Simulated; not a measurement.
# Timings for CI: PBE, CCSD(T) and more

CI (SMILES [C]I) has 2 atoms, and is taken here as neutral and with spin multiplicity 2. A run at the CCSD(T)/def2-QZVPP level (134 basis functions) took 87 s, on 2 threads of an AMD EPYC (Zen 3). Every run below took under five minutes.

Neighbour distances: C–I 2.02 Å. Single points, run with an electronic-structure code. Settings: unrestricted; core potential. Hardware for each run: 2 threads of an AMD EPYC (Zen 3).

| Method | Basis | Energy (hartree) | Correlation energy (hartree) | Wall time | Notes |
| --- | --- | --- | --- | --- | --- |
| LDA | def2-TZVPP | −334.86767 | – | 2.9 s |  |
| PBE-D4 | def2-TZVPP | −335.59260 | – | 3.2 s |  |
| r²SCAN-D4 | def2-TZVPP | −335.74375 | – | 7.8 s |  |
| B3LYP-D4 | def2-TZVPP | −335.74930 | – | 3.0 s |  |
| PBE0-D4 | def2-SVP (40 functions) | −335.55517 | – | 2.3 s |  |
| ωB97M-V | def2-TZVPP | −335.61497 | – | 11 s |  |
| B2PLYP | def2-TZVPP | −335.45005 | – | 7.5 s | 5 frozen orbitals |
| CCSD(T) | def2-TZVPP | −334.99648 | −0.60791 | 27 s | 5 frozen orbitals |
| CCSD(T) | def2-QZVPP (134 functions) | −335.16065 | −0.76916 | 87 s | 5 frozen orbitals |

No ratio to PBE-D4/def2-TZVPP is drawn for the higher levels, because of different settings or searches for a lower state. ⟨S²⟩ of the unrestricted determinant reaches 0.93, against 0.75 for a pure spin state.

The CCSD(T)/def2-QZVPP run was launched with `dft run input.yaml --threads 2 --pin off --max-ram 5120MiB --backend cpu --events-out ev --progress --plain --runs-dir out`.

Each time is the wall time of a single run on a shared host, where other jobs can slow it. The times of the program are those of a development build of December 2026. Unless noted, its times include a search for a lower state from other starts. The results hold for the settings shown, and need not be converged.
